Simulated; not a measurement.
The cost of calculations on Si3H3OF

Si3H3OF (SMILES O=[Si]=[Si](F)[SiH3]) has 8 atoms, and is taken here as neutral and with spin multiplicity 1. A run at the r²SCAN-D4/def2-SVP level (97 basis functions) needed 1.6 s, on 1 thread of an Intel Xeon 6975P-C (Granite Rapids). Every run below took under ten seconds.

Neighbour distances: Si–Si 2.26 to 2.32 Å, Si–F 1.66 Å, Si–O 1.51 Å, Si–H 1.47 Å. Single points, run with an electronic-structure code. Hardware for each run: 1 thread of an Intel Xeon 6975P-C (Granite Rapids).

Method     Basis                    Energy (hartree)  HOMO–LUMO gap (eV)  Wall time  Notes
r²SCAN-D4  def2-SVP (97 functions)  −1044.76876       2.27                1.6 s      no search from other starts
HF         STO-3G (40 functions)    −1030.34405       –                   0.20 s

No cost ratio is given, since the runs differ in settings.

The r²SCAN-D4/def2-SVP run was launched with:
    dft run input.yaml --threads 1 --pin off --max-ram 2610MiB --events-out events.jsonl --progress --plain --runs-dir runs

Times are wall-clock times, each measured once on a shared host, where other jobs can slow it. The program was a development build of December 2026, and later builds may differ in speed. Unless noted, its times include a search for a lower state from other starts. The results hold for the settings shown, and need not be converged.
